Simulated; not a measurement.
C7H3NNbO5: results and run times by method

C7H3NNbO5 has 17 atoms, and is taken here with a charge of −1 and with spin multiplicity 3, which need not be its ground state. A run at the MP2/def2-SVPD level (333 basis functions) finished in 71 s, on 4 threads of an Arm Neoverse V1, building on an earlier run. Every run below took under five minutes.

Neighbour distances include: Nb–N 2.21 Å, Nb–C 2.10 to 2.15 Å, C–O 1.17 to 1.18 Å, C–N 1.21 Å. Single points, run with an electronic-structure code. Settings: unrestricted; no search from other starts. Each one ran with 4 threads of an Arm Neoverse V1.

Method     Basis                      Energy (hartree)  Correlation energy (hartree)  Wall time  Notes
PBE-D4     def2-SVP (228 functions)   −755.26825        –                             11 s       core potential; started from an earlier run
r²SCAN-D4  def2-SVP (228 functions)   −755.64164        –                             26 s       core potential; started from an earlier run
HF         STO-3G (95 functions)      −4402.34645       –                             8.5 s
PBE0-D4    def2-SVP (228 functions)   −755.17280        –                             21 s       core potential; started from an earlier run
MP2        def2-SVPD (333 functions)  −753.90527        −2.45055                      71 s       13 frozen orbitals; core potential; started from an earlier run

No ratio to PBE-D4/def2-SVP is drawn for r²SCAN-D4/def2-SVP, PBE0-D4/def2-SVP or MP2/def2-SVPD, because of different settings or a start from an earlier run. The highest filled level lies above zero in at least one run, where the extra charge is then held only by the finite basis. ⟨S²⟩ of the unrestricted determinant reaches 3.03, against 2.00 for a pure spin state.

The MP2/def2-SVPD run was launched with:
    dft run in.yaml --threads 4 --pin off --events-out ev --progress --plain --max-ram 6963MiB

Times are wall-clock times, each measured once on a shared host, where other jobs can slow it. The program was a development build of December 2026, and later builds may differ in speed. Results belong to these settings; their convergence is not shown here.
